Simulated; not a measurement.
# Cu2CdSiS4: results and run times by method

The system is a crystal of composition Cu2CdSiS4. A run at the r²SCAN level (8 atoms, 6×6×6 k mesh) finished in 21 s, on 2 threads of an Arm Neoverse V2. Every run below took under a minute.

Cell: 8 atoms, space group I-42m, edges of 6.418 Å, angles of 129.7°, 129.7° and 73.9°, 19.08 Å³ per atom. Single points with forces and stress, computed with an electronic-structure code. Settings: a 6×6×6 k mesh; no spin polarisation. Hardware for each run: 2 threads of an Arm Neoverse V2.

| Method | Basis | Gap (eV) | Pressure (GPa) | Largest force (eV/Å) | Wall time | Notes |
| --- | --- | --- | --- | --- | --- | --- |
| PBE | PAW, 420 eV | 1.04 | 2.1 | 0.143 | 12 s | also bands on a path |
| r²SCAN | PAW, 500 eV | 1.41 | 0.0 | 0.002 | 21 s |  |

No cost ratio is given, since the runs differ in settings.

The r²SCAN run was launched with `dft run input.yaml --threads 2 --pin off --max-ram 3686MiB --backend cpu --events-out ev --progress --plain --runs-dir out`.

Times are wall-clock times, each measured once on a host shared with other jobs, which makes it rough. The times of the program are those of a development build of December 2026. Gaps are read on the k mesh, which can miss the band edges. The results hold for the settings shown, and need not be converged.
